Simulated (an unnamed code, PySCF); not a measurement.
The cost of calculations on C5H4F2

C5H4F2 (SMILES FC1=CCC=C1F) has 11 atoms, and is taken here as neutral and with spin multiplicity 1.

Neighbour distances: C–F 1.32 Å, C–C 1.34 to 1.50 Å, C–H 1.09 to 1.11 Å. NMR calculations, computed with PySCF 2.14.0 (with in-house routines). Settings: density fitting. Each one ran with 1 thread of an Arm Neoverse V2.

Method    Basis                     Mean C shielding (ppm)  Mean H shielding (ppm)  HOMO–LUMO gap (eV)  Wall time  Notes
KT3       pcSseg-1 (139 functions)  75.3                    27.13                   4.01                14 s
PBE       pcSseg-1 (139 functions)  65.2                    26.92                   3.99                13 s
PBE0      6-31G (71 functions)      89.3                    28.41                   6.09                4.8 s      also field gradients
WP04      pcSseg-1 (139 functions)  55.1                    27.40                   4.94                9.6 s
mPW1PW91  pcSseg-1 (139 functions)  67.4                    26.99                   6.01                9.5 s

At the same numerical settings on the same kind of machine, mPW1PW91/pcSseg-1 took about 0.70 times as long as PBE/pcSseg-1. A ratio under one can come from fewer iterations or a quieter host. No ratio to PBE/pcSseg-1 is drawn for PBE0/6-31G, since the runs differ in settings.

Another geometry was used too. Neighbour distances: C–F 1.33 Å, C–C 1.36 to 1.51 Å, C–H 1.10 to 1.11 Å. Single points, computed with the unnamed code. Hardware for each run: 2 threads of an Arm Neoverse V1.

Method   Basis                       Energy (hartree)  Correlation energy (hartree)  Notes
MP2      def2-TZVPP (273 functions)  −391.92606        −1.28170                      7 frozen orbitals
CCSD(T)  def2-SVP (118 functions)    −391.27169        −1.09035                      7 frozen orbitals

Another geometry was used too. Neighbour distances: C–F 1.33 Å, C–C 1.34 to 1.49 Å, C–H 1.07 to 1.09 Å. Single point, computed with the unnamed code. Settings: def2-SVP (118 functions); no search from other starts. r²SCAN-D4 result: energy −392.07756 hartree, HOMO–LUMO gap 4.27 eV.

The CCSD(T)/def2-SVP run was launched with:
    dft run input.yaml --threads 2 --pin off --max-ram 5220MiB --events-out events.jsonl --progress --plain --runs-dir runs

Times are wall-clock times, each measured once on a shared host, where other jobs can slow it. The unnamed code was a development build of December 2026. The results hold for the settings shown, and need not be converged.
